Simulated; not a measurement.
# BSiH3Cl: results and run times by method

BSiH3Cl (SMILES B[SiH-]Cl) has 6 atoms, and is taken here with a charge of −1 and with spin multiplicity 1. A run at the CCSD(T)/def2-TZVPPD level (187 basis functions) needed 33 s, on 2 threads of an Arm Neoverse V2. Every run below took under a minute.

Neighbour distances: Si–Cl 2.15 Å, B–Si 1.86 Å, Si–H 1.50 Å, B–H 1.20 to 1.21 Å. Single points, computed with an electronic-structure code. Settings: def2-TZVPPD (187 functions). Hardware for each run: 2 threads of an Arm Neoverse V2.

| Method | Energy (hartree) | Correlation energy (hartree) | HOMO–LUMO gap (eV) | Wall time | Notes |
| --- | --- | --- | --- | --- | --- |
| PBE-D4 | −776.04462 | – | – | 2.0 s |  |
| r²SCAN-D4 | −776.34669 | – | – | 4.4 s |  |
| B3LYP-D4 | −776.47576 | – | – | 3.4 s |  |
| PBE0-D4 | −776.11301 | – | 3.66 | 2.7 s |  |
| ωB97M-V | −776.35396 | – | – | 10 s |  |
| CCSD(T) | −775.41335 | −0.50907 | – | 33 s | 11 frozen orbitals |

On like hardware and at like settings, r²SCAN-D4 took about 2.2 times as long as PBE-D4, ωB97M-V about 5.0 times and CCSD(T) about 16 times.

Neighbour distances at the start: Si–Cl 2.23 Å, B–Si 1.83 Å, Si–H 1.48 Å, B–H 1.19 to 1.20 Å. Geometry optimisations, run with an electronic-structure code.

| Method | Basis | Energy (hartree) | Wall time | Hardware | Notes |
| --- | --- | --- | --- | --- | --- |
| r²SCAN-D4 | def2-SVP (65 functions) | −776.05138 | 18 s | 1 thread, Arm Neoverse V2 | no search from other starts |
| PBE0-D4 | def2-TZVPD (153 functions) | −776.11230 | 36 s | 2 threads, Arm Neoverse V2 |  |

No ratio is drawn from the two times, since the runs differ in hardware and settings.

The CCSD(T)/def2-TZVPPD run was launched with `dft run in.yaml --threads 2 --pin off --events-out ev --progress --plain --max-ram 4352MiB`.

Times are wall-clock times, each measured once on a host shared with other jobs, which makes it rough. The program was a development build of December 2026, and later builds may differ in speed. Unless noted, its times include a search for a lower state from other starts. Results belong to these settings; their convergence is not shown here.
